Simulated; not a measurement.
# Na2Pd2O3: results and run times by method

The system is a crystal of composition Na2Pd2O3. A run at the r²SCAN level (7 atoms, 10×10×10 k mesh) needed 3.1 min, on 1 thread of an Arm Neoverse V1.

Cell: 7 atoms, space group I4/mmm, edges of 5.211 Å, angles of 126.9°, 126.9° and 78.5°, 12.53 Å³ per atom. Single points with forces, stress and populations, computed with an electronic-structure code. Settings: a 10×10×10 k mesh; spin-polarised. Each run used 1 thread of an Arm Neoverse V1.

| Method | Basis | Gap (eV) | Pressure (GPa) | Largest force (eV/Å) | Net moment (μB) | Wall time | Notes |
| --- | --- | --- | --- | --- | --- | --- | --- |
| PBE | PAW, 420 eV | none | 0.0 | 0.009 | 1.21 | 3.0 min | started from an earlier run; also bands on a path, DOS, Bader charges and fields on a grid |
| r²SCAN | PAW, 500 eV | none | −4.4 | 0.084 | 1.28 | 3.1 min |  |

No ratio is drawn from the two times, since the runs differ in settings.

The r²SCAN run was launched with `dft run input.yaml --threads 1 --pin off --max-ram 2560MiB --backend cpu --events-out ev --progress --plain --runs-dir out`.

Times are wall-clock times, each measured once on a shared host, where other jobs can slow it. The times of the program are those of a development build of December 2026. With spin, its times can include a search for a lower state. Some runs may not have reached the lowest state. Results belong to these settings; their convergence is not shown here.
